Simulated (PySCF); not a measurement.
What PBE and B3LYP cost for PtH4S2

PtH4S2 has 7 atoms, and is taken here as neutral and with spin multiplicity 1. A run at the B3LYP level (88 basis functions) needed 3.2 s in PySCF, on 2 threads of an Arm Neoverse V2, building on an earlier run.

Neighbour distances: Pt–S 2.25 Å, S–H 1.38 Å. Single points with forces, computed with PySCF 2.14.0. Settings: Pt def2-SVP with ECP60, S def2-SVP, H def2-SVP (88 functions); density fitting; started from an earlier run. Hardware for each run: 2 threads of an Arm Neoverse V2.

Method  Energy (hartree)  HOMO–LUMO gap (eV)  Dipole (D)  Wall time
PBE     −917.60990        3.35                1.19        3.1 s
r²SCAN  −917.90898        3.79                1.29        5.2 s
B3LYP   −917.98623        5.05                1.17        3.2 s
ωB97X   −917.91343        9.56                1.34        4.1 s

No ratio to PBE is drawn for r²SCAN, B3LYP or ωB97X, because of a start from an earlier run.

The B3LYP run was launched with:
    OMP_NUM_THREADS=2 python run.py

Times are wall-clock times, each measured once on a shared host, where other jobs can slow it. Results belong to these settings; their convergence is not shown here.
